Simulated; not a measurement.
# Timings for GeBr2: PBE and HSE06

The system is a crystal of composition GeBr2. A run at the HSE06 level (6 atoms, 6×6×6 k mesh) finished in 12 min, on 4 threads of an Intel Xeon 6975P-C (Granite Rapids).

Cell: 6 atoms, space group R-3m, edges of 12.978 Å, angles of 17.7°, 29.49 Å³ per atom. Single points with forces and stress, run with an electronic-structure code. Settings: plane waves to 420 eV with PAW; a 6×6×6 k mesh; no spin polarisation. Hardware for each run: 4 threads of an Intel Xeon 6975P-C (Granite Rapids).

| Method | Gap (eV) | Pressure (GPa) | Largest force (eV/Å) | Wall time | Notes |
| --- | --- | --- | --- | --- | --- |
| PBE-D3(BJ) | 2.18 | 0.0 | 0.003 | 1.6 s |  |
| HSE06 | 2.96 | 0.6 | 0.140 | 12 min | also bands on a path, DOS, populations and fields on a grid |

No cost ratio is given, since the runs differ in settings. The gap is 0.78 eV wider with HSE06 than with PBE-D3(BJ).

The HSE06 run was launched with `dft run input.yaml --threads 4 --pin off --max-ram 8192MiB --backend cpu --events-out ev --progress --plain --runs-dir out`.

Times are wall-clock times, each measured once on a shared host, where other jobs can slow it. The program was a development build of December 2026, and later builds may differ in speed. Gaps are read on the k mesh, which can miss the band edges. The results hold for the settings shown, and need not be converged.
